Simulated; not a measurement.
# How long does r²SCAN take for Si2HOCl?

Si2HOCl has 5 atoms, and is taken here as neutral and with spin multiplicity 1. A run at the r²SCAN-D4/def2-SVP level (73 basis functions) needed 0.62 s, on 1 thread of an AMD EPYC 9R45 (Zen 5).

Neighbour distances: Si–Cl 2.09 Å, Si–O 1.51 Å, Si–H 1.47 Å. No bond of normal length joins SiHCl and SiO, which come within 2.51 Å. Single points, computed with an electronic-structure code. Each run used 1 thread of an AMD EPYC 9R45 (Zen 5).

| Method | Basis | Energy (hartree) | HOMO–LUMO gap (eV) | Wall time | Notes |
| --- | --- | --- | --- | --- | --- |
| r²SCAN-D4 | def2-SVP (73 functions) | −1114.48353 | 2.33 | 0.62 s | no search from other starts |
| HF | STO-3G (33 functions) | −1100.15760 | – | 0.10 s |  |

No ratio is drawn from the two times, since the runs differ in settings.

The r²SCAN-D4/def2-SVP run was launched with `dft run input.yaml --threads 1 --pin off --max-ram 2610MiB --events-out events.jsonl --progress --plain --runs-dir runs`.

Each time is the wall time of a single run on a host shared with other jobs, which makes it rough. The times of the program are those of a development build of December 2026. Unless noted, its times include a search for a lower state from other starts. Results belong to these settings; their convergence is not shown here.
